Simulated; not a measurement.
# CH6FNSiTe at 8 levels of theory: results, times and hardware

CH6FNSiTe (SMILES N[SiH2]C(F)[TeH]) has 11 atoms, and is taken here as neutral and with spin multiplicity 1. A run at the CCSD(T)/def2-TZVPP level (269 basis functions) finished in 87 s, on one NVIDIA H100 GPU and 2 threads of an AMD EPYC 7R13 (Zen 3).

Neighbour distances include: C–Te 2.15 Å, Si–N 1.71 Å, Si–C 1.90 Å, C–F 1.38 Å. Single points, run with an electronic-structure code. Settings: core potential.

| Method | Basis | Energy (hartree) | Correlation energy (hartree) | HOMO–LUMO gap (eV) | Dipole (D) | Wall time | Hardware | Notes |
| --- | --- | --- | --- | --- | --- | --- | --- | --- |
| PBE-D4 | def2-TZVPP (269 functions) | −753.56700 | – | 3.84 | 2.40 | 4.8 s | 2 threads, AMD EPYC 7R13 (Zen 3) | also forces |
| r²SCAN-D4 | def2-TZVPP (269 functions) | −753.91713 | – | 4.27 | 2.46 | 9.5 s | 2 threads, AMD EPYC 7R13 (Zen 3) | also forces |
| B3LYP-D4 | def2-TZVPP (269 functions) | −754.06411 | – | 5.23 | 2.51 | 11 s | 2 threads, AMD EPYC 7R13 (Zen 3) | also forces |
| PBE0-D4 | def2-TZVPP (269 functions) | −753.62029 | – | 5.68 | – | 7.0 s | 2 threads, AMD EPYC 7R13 (Zen 3) |  |
| ωB97M-V | def2-TZVPP (269 functions) | −753.81163 | – | 9.59 | 2.53 | 22 s | 2 threads, AMD EPYC 7R13 (Zen 3) | also forces |
| B2PLYP | def2-TZVPP (269 functions) | −753.49963 | – | – | – | 14 s | 2 threads, AMD EPYC 7R13 (Zen 3) | 12 frozen orbitals |
| MP2 | def2-QZVPP (503 functions) | −752.75337 | −1.44913 | – | – | 11 s | 1 × NVIDIA H100 + 2 threads, AMD EPYC 7R13 (Zen 3) | 12 frozen orbitals |
| CCSD(T) | def2-TZVPP (269 functions) | −752.56368 | −1.27972 | – | – | 87 s | 1 × NVIDIA H100 + 2 threads, AMD EPYC 7R13 (Zen 3) | 12 frozen orbitals |

With matching settings and hardware, r²SCAN-D4/def2-TZVPP took about 2.0 times as long as PBE-D4/def2-TZVPP, and ωB97M-V/def2-TZVPP about 4.5 times. No ratio to PBE-D4/def2-TZVPP is drawn for some of the others, since the runs differ in hardware or settings.

Neighbour distances at the start include: C–Te 2.21 Å, Si–N 1.74 Å, Si–C 1.92 Å, C–F 1.39 Å. Geometry optimisation, run with an electronic-structure code. Settings: def2-TZVP (216 functions); core potential. PBE0-D4 took 65 s on one NVIDIA H100 GPU and 2 threads of an AMD EPYC 7R13 (Zen 3). Result: energy −753.61734 hartree, dipole 2.49 D.

The CCSD(T)/def2-TZVPP run was launched with `dft run in.yaml --threads 2 --pin off --events-out ev --progress --plain --max-ram 32768MiB --backend cuda --devices 0, --max-vram 18GiB`.

Times are wall-clock times, each measured once on a shared host, where other jobs can slow it. Other jobs may have used the GPU too. The times of the program are those of a development build of December 2026. Unless noted, its times include a search for a lower state from other starts. The results hold for the settings shown, and need not be converged.
